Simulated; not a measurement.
# The cost of calculations on C2H5GaN2

C2H5GaN2 has 10 atoms, and is taken here with a charge of +1 and with spin multiplicity 2. A run at the revPBE0-D3(BJ)/def2-TZVP level (202 basis functions) took 21 s, on 4 threads of an Arm Neoverse V1.

Neighbour distances include: Ga–N 1.81 Å, Ga–C 2.00 to 2.02 Å, C–N 1.27 to 1.47 Å, N–H 1.01 Å. Single points, run with an electronic-structure code. Settings: unrestricted. Each run used 4 threads of an Arm Neoverse V1.
- revPBE-D3(BJ)-ATM (def2-TZVPP, 242 functions; also forces): 36 s; energy −2113.13496 hartree
- revPBE0-D3(BJ) (def2-TZVP, 202 functions): 21 s; energy −2113.09132 hartree

No cost ratio is given, since the runs differ in settings.

The revPBE0-D3(BJ)/def2-TZVP run was launched with `dft run in.yaml --threads 4 --pin off --events-out ev --progress --plain --max-ram 10444MiB`.

Each time is the wall time of a single run on a host shared with other jobs, which makes it rough. The program was a development build of December 2026, and later builds may differ in speed. Unless noted, its times include a search for a lower state from other starts. Results belong to these settings; their convergence is not shown here.
